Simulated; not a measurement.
# How long does r²SCAN take for CHAlO2?

CHAlO2 (SMILES O=[C-][Al+][OH]) has 5 atoms, and is taken here as neutral and with spin multiplicity 1. A run at the r²SCAN-D4/def2-SVP level (65 basis functions) took 0.68 s, on 1 thread of an AMD EPYC 9R45 (Zen 5). Every run below took under ten seconds.

Neighbour distances: Al–O 1.64 Å, Al–C 2.14 Å, C–O 1.17 Å, O–H 0.95 Å. Single points, run with an electronic-structure code. Each run used 1 thread of an AMD EPYC 9R45 (Zen 5).
- r²SCAN-D4 (def2-SVP, 65 functions; no search from other starts): 0.68 s; energy −431.20028 hartree, HOMO–LUMO gap 1.73 eV
- HF (STO-3G, 25 functions): 0.08 s; energy −424.58218 hartree

No ratio is drawn from the two times, since the runs differ in settings.

The r²SCAN-D4/def2-SVP run was launched with `dft run input.yaml --threads 1 --pin off --max-ram 2610MiB --events-out events.jsonl --progress --plain --runs-dir runs`.

Each time is the wall time of a single run on a host shared with other jobs, which makes it rough. The program was a development build of December 2026, and later builds may differ in speed. Unless noted, its times include a search for a lower state from other starts. Results belong to these settings; their convergence is not shown here.
